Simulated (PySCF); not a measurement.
BiH2S2: results and run times by method

BiH2S2 has 5 atoms, and is taken here with a charge of +1 and with spin multiplicity 1. A run at the CAM-B3LYP level (72 basis functions) finished in 2.7 s in PySCF, on 2 threads of an Arm Neoverse V2, building on an earlier run. Every run below took under ten seconds.

Neighbour distances: Bi–S 2.50 Å, S–H 1.37 Å. Single points with forces, run with PySCF 2.14.0. Settings: Bi def2-SVP with ECP60, S def2-SVP, H def2-SVP (72 functions); density fitting; started from an earlier run. Each one ran with 2 threads of an Arm Neoverse V2.

Method     Energy (hartree)  HOMO–LUMO gap (eV)  Wall time
PBE        −1011.43460       2.07                2.1 s
HF         −1009.30721       8.82                0.90 s
CAM-B3LYP  −1011.71770       5.68                2.7 s
ωB97X      −1011.76195       7.54                2.7 s

No ratio to PBE is drawn for CAM-B3LYP or ωB97X, because of a start from an earlier run.

The CAM-B3LYP run was launched with:
    OMP_NUM_THREADS=2 python run.py

Times are wall-clock times, each measured once on a shared host, where other jobs can slow it. Results belong to these settings; their convergence is not shown here.
